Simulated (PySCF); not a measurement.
# Timings for C7H14O: HSE06 and PBE0

C7H14O (SMILES CCOCC1(C)CC1) has 22 atoms, and is taken here as neutral and with spin multiplicity 1. An NMR calculation at the PBE0/pcSseg-1 level (206 basis functions) finished in 17 s in PySCF, on 1 thread of an AMD EPYC 9B45 (Zen 5). Every run below took under a minute.

Neighbour distances: C–O 1.41 Å, C–C 1.50 to 1.52 Å, C–H 1.08 to 1.10 Å. NMR calculation, run with PySCF 2.14.0 (with in-house routines). Settings: pcSseg-1 (206 functions); density fitting. PBE0 took 17 s on 1 thread of an AMD EPYC 9B45 (Zen 5). Result: mean C shielding 152.3 ppm, mean H shielding 30.11 ppm, HOMO–LUMO gap 8.77 eV.

The geometry is the same as above. Single point, computed with PySCF 2.14.0 (with in-house routines). Settings: cc-pVDZ (182 functions); density fitting; continuum solvent, dimethylsulfoxide. HSE06 took 11 s on 1 thread of an AMD EPYC 9B45 (Zen 5). Result: energy −349.99135 hartree, HOMO–LUMO gap 8.37 eV, dipole 1.32 D.

Times are wall-clock times, each measured once on a host shared with other jobs, which makes it rough. The results hold for the settings shown, and need not be converged.
